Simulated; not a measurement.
# What PBE and CCSD(T) cost for CH7NO2Si

CH7NO2Si (SMILES NC(O)O[SiH3]) has 12 atoms, and is taken here as neutral and with spin multiplicity 1. A run at the CCSD(T)/def2-TZVPP level (264 basis functions) finished in 2.8 min, on 4 threads of an Arm Neoverse V2. Every run below took under five minutes.

Neighbour distances include: Si–O 1.66 Å, C–O 1.40 Å, C–N 1.42 Å, Si–H 1.48 to 1.49 Å. Single points, run with an electronic-structure code. Hardware for each run: 4 threads of an Arm Neoverse V2.

| Method | Basis | Energy (hartree) | Correlation energy (hartree) | HOMO–LUMO gap (eV) | Dipole (D) | Wall time | Notes |
| --- | --- | --- | --- | --- | --- | --- | --- |
| PBE-D4 | def2-TZVPP (264 functions) | −536.73245 | – | 6.08 | 1.54 | 2.1 s | also forces |
| r²SCAN-D4 | def2-TZVPP (264 functions) | −537.00628 | – | 6.93 | 1.56 | 4.1 s | also forces |
| B3LYP-D4 | def2-TZVPP (264 functions) | −537.19972 | – | 7.97 | 1.51 | 3.9 s | also forces |
| PBE0-D4 | def2-TZVPP (264 functions) | −536.77066 | – | 8.49 | – | 2.5 s |  |
| ωB97X-V | def2-TZVPP (264 functions) | −537.03653 | – | 12.95 | – | 7.0 s |  |
| B2PLYP | def2-TZVPP (264 functions) | −536.86216 | – | – | – | 4.8 s | 9 frozen orbitals |
| MP2 | def2-QZVPP (508 functions) | −536.29006 | −1.05969 | – | – | 21 s | 9 frozen orbitals |
| CCSD(T) | def2-TZVPP (264 functions) | −536.26859 | −1.05924 | – | – | 2.8 min | 9 frozen orbitals |

At the same numerical settings on the same kind of machine, r²SCAN-D4/def2-TZVPP took about 1.9 times as long as PBE-D4/def2-TZVPP, and B3LYP-D4/def2-TZVPP about 1.8 times. No ratio to PBE-D4/def2-TZVPP is drawn for the other higher levels, since the runs differ in settings.

The CCSD(T)/def2-TZVPP run was launched with `dft run in.yaml --threads 4 --pin off --events-out ev --progress --plain --max-ram 10444MiB`.

Times are wall-clock times, each measured once on a host shared with other jobs, which makes it rough. The times of the program are those of a development build of December 2026. Unless noted, its times include a search for a lower state from other starts. The results hold for the settings shown, and need not be converged.
